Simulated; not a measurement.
# C4H6N2Si at 3 levels of theory: results, times and hardware

C4H6N2Si (SMILES C[SiH](C#N)CC#N) has 13 atoms, and is taken here as neutral and with spin multiplicity 1. A run at the CCSD(T)/def2-SVP level (132 basis functions) needed 9.6 s, on 2 threads of an Intel Xeon 6975P-C (Granite Rapids). Every run below took under ten seconds.

Neighbour distances include: Si–C 1.86 to 1.91 Å, C–N 1.16 to 1.17 Å, C–C 1.45 Å, Si–H 1.49 Å. Single points, computed with an electronic-structure code. Each run used 2 threads of an Intel Xeon 6975P-C (Granite Rapids).

| Method | Basis | Energy (hartree) | Correlation energy (hartree) | Wall time | Notes |
| --- | --- | --- | --- | --- | --- |
| MP2 | def2-TZVPP (312 functions) | −554.06386 | −1.13702 | 7.5 s | 11 frozen orbitals |
| CCSD(T) | def2-SVP (132 functions) | −553.53668 | −1.01873 | 9.6 s | 11 frozen orbitals |

No cost ratio is given, since the runs differ in settings.

Another geometry was used too. Neighbour distances include: Si–C 1.87 to 1.93 Å, C–N 1.14 to 1.15 Å, C–C 1.43 Å, Si–H 1.47 Å. Single point, computed with an electronic-structure code. Settings: def2-SVP (132 functions); no search from other starts. r²SCAN-D4 took 1.2 s on 2 threads of an Intel Xeon 6975P-C (Granite Rapids). Result: energy −554.55012 hartree, HOMO–LUMO gap 6.67 eV.

The CCSD(T)/def2-SVP run was launched with `dft run input.yaml --threads 2 --pin off --max-ram 5220MiB --events-out events.jsonl --progress --plain --runs-dir runs`.

Times are wall-clock times, each measured once on a host shared with other jobs, which makes it rough. The program was a development build of December 2026, and later builds may differ in speed. Unless noted, its times include a search for a lower state from other starts. The results hold for the settings shown, and need not be converged.
